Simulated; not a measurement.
# Timings for B3As3H6: PBE, PBE0 and more

B3As3H6 has 12 atoms, and is taken here as neutral and with spin multiplicity 3, which need not be its ground state. A run at the PBE0-D4/def2-TZVP level (273 basis functions) needed 70 s, on 4 threads of an Arm Neoverse V1. Every run below took under five minutes.

Neighbour distances: B–As 2.00 to 2.04 Å, As–H 1.53 to 1.54 Å, B–H 1.22 Å. Single points, computed with an electronic-structure code. Settings: def2-TZVP (273 functions); unrestricted; no search from other starts. Each run used 4 threads of an Arm Neoverse V1.

| Method | Energy (hartree) | Wall time | Notes |
| --- | --- | --- | --- |
| PBE-D4 | −6784.55530 | 28 s | started from an earlier run |
| r²SCAN-D4 | −6785.60178 | 74 s | started from an earlier run |
| PBE0-D4 | −6784.75997 | 70 s |  |

No ratio to PBE-D4 is drawn for r²SCAN-D4 or PBE0-D4, because of different settings or a start from an earlier run.

The PBE0-D4 run was launched with `dft run in.yaml --threads 4 --pin off --events-out ev --progress --plain --max-ram 8704MiB`.

Times are wall-clock times, each measured once on a host shared with other jobs, which makes it rough. The times of the program are those of a development build of December 2026. The results hold for the settings shown, and need not be converged.
